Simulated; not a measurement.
# C4H5FGeN2 at 3 levels of theory: results, times and hardware

C4H5FGeN2 (SMILES N#[C][GeH]1[CH2]N=C[CH]1F) has 13 atoms, and is taken here as neutral and with spin multiplicity 1. A run at the CCSD(T)/def2-SVP level (155 basis functions) took 63 s, on 4 threads of an Arm Neoverse V1.

Neighbour distances include: Ge–C 1.93 to 2.00 Å, C–F 1.38 Å, C–N 1.16 to 1.46 Å, C–C 1.52 Å. Single points, run with an electronic-structure code. Each one ran with 4 threads of an Arm Neoverse V1.

| Method | Basis | Energy (hartree) | Correlation energy (hartree) | Wall time | Notes |
| --- | --- | --- | --- | --- | --- |
| MP2 | def2-TZVPP (335 functions) | −2439.69994 | −1.51601 | 13 s | 16 frozen orbitals |
| CCSD(T) | def2-SVP (155 functions) | −2438.81277 | −1.32409 | 63 s | 16 frozen orbitals |

No ratio is drawn from the two times, since the runs differ in settings.

Another geometry was used too. Neighbour distances include: Ge–C 1.92 to 2.02 Å, C–F 1.38 Å, C–N 1.14 to 1.43 Å, C–C 1.51 Å. Single point, run with an electronic-structure code. Settings: def2-SVP (155 functions); no search from other starts. r²SCAN-D4 took 2.8 s on 4 threads of an Arm Neoverse V1. Result: energy −2440.98867 hartree.

The CCSD(T)/def2-SVP run was launched with `dft run input.yaml --threads 4 --pin off --max-ram 7830MiB --events-out events.jsonl --progress --plain --runs-dir runs`.

Times are wall-clock times, each measured once on a shared host, where other jobs can slow it. The program was a development build of December 2026, and later builds may differ in speed. Unless noted, its times include a search for a lower state from other starts. Results belong to these settings; their convergence is not shown here.
